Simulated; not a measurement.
# What PBE and r²SCAN cost for Re2Bi

The system is a crystal of composition Re2Bi. A run at the r²SCAN level (3 atoms, 16×16×16 k mesh) finished in 60 s, on 1 thread of an Arm Neoverse V2.

Starting cell: 3 atoms, space group I4/mmm, edges of 6.521 Å, angles of 152.7°, 152.7° and 39°, 19.44 Å³ per atom. Relaxation of cell and atoms, run with an electronic-structure code. Settings: plane waves to 420 eV with PAW; a 16×16×16 k mesh; no spin polarisation. PBE took 1.9 min on 1 thread of an Arm Neoverse V2. Result: relaxed volume 19.40 Å³/atom, no gap.

Another cell: 3 atoms, space group I4/mmm, edges of 6.516 Å, angles of 152.7°, 152.7° and 39°, 19.40 Å³ per atom. Single point with forces and stress, run with an electronic-structure code. Settings: plane waves to 500 eV with PAW; a 16×16×16 k mesh; no spin polarisation. r²SCAN took 60 s on 1 thread of an Arm Neoverse V2. Result: no gap, pressure −3.8 GPa, largest force 0.348 eV/Å.

The r²SCAN run was launched with `dft run input.yaml --threads 1 --pin off --max-ram 2560MiB --backend cpu --events-out ev --progress --plain --runs-dir out`.

Times are wall-clock times, each measured once on a shared host, where other jobs can slow it. The times of the program are those of a development build of December 2026. The results hold for the settings shown, and need not be converged.
